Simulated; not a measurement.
# C3H7AlO: results and run times by method

C3H7AlO has 12 atoms, and is taken here with a charge of +1 and with spin multiplicity 2. A run at the B2PLYP/STO-3G level (36 basis functions) needed 4.7 s, on 4 threads of an AMD EPYC 7B13 (Zen 3). Every run below took under ten seconds.

Neighbour distances include: Al–O 1.70 Å, Al–C 1.94 Å, C–C 1.34 Å, O–H 0.96 Å. Single point with forces, run with an electronic-structure code. Settings: STO-3G (36 functions); unrestricted. B2PLYP (9 frozen orbitals) took 4.7 s on 4 threads of an AMD EPYC 7B13 (Zen 3). Result: energy −430.10776 hartree.

Another geometry was used too. Neighbour distances include: Al–O 1.79 Å, Al–C 1.66 to 1.95 Å, C–C 1.56 Å, O–H 0.94 Å. The geometry need not be a minimum. Single point, computed with an electronic-structure code. Settings: 6-31G* (88 functions); unrestricted. RPBE-D3(BJ) took 3.3 s on 4 threads of an AMD EPYC 7B13 (Zen 3). Result: energy −435.80706 hartree.

The B2PLYP/STO-3G run was launched with `dft run in.yaml --threads 4 --pin off --events-out ev --progress --plain --max-ram 10444MiB`.

Times are wall-clock times, each measured once on a shared host, where other jobs can slow it. The program was a development build of December 2026, and later builds may differ in speed. Unless noted, its times include a search for a lower state from other starts. Results belong to these settings; their convergence is not shown here.
